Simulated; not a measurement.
# Timings for AuCl2: PBE, PBE0 and more

AuCl2 has 3 atoms, and is taken here with a charge of +1 and with spin multiplicity 1. A run at the PBE0-D4/def2-TZVP level (114 basis functions) finished in 11 s, on 4 threads of an Arm Neoverse V1. Every run below took under a minute.

Neighbour distances: Au–Cl 2.20 Å. Single points, computed with an electronic-structure code. Settings: def2-TZVP (114 functions); core potential. Each run used 4 threads of an Arm Neoverse V1.
- PBE-D4 (no search from other starts; started from an earlier run): 3.0 s; energy −1055.47258 hartree
- r²SCAN-D4 (no search from other starts; started from an earlier run): 7.5 s; energy −1055.78768 hartree
- PBE0-D4: 11 s; energy −1055.46629 hartree, HOMO–LUMO gap 1.37 eV

No ratio to PBE-D4 is drawn for r²SCAN-D4 or PBE0-D4, because of different settings or a start from an earlier run.

The PBE0-D4 run was launched with `dft run in.yaml --threads 4 --pin off --events-out ev --progress --plain --max-ram 3916MiB`.

Times are wall-clock times, each measured once on a host shared with other jobs, which makes it rough. The times of the program are those of a development build of December 2026. Unless noted, its times include a search for a lower state from other starts. Results belong to these settings; their convergence is not shown here.
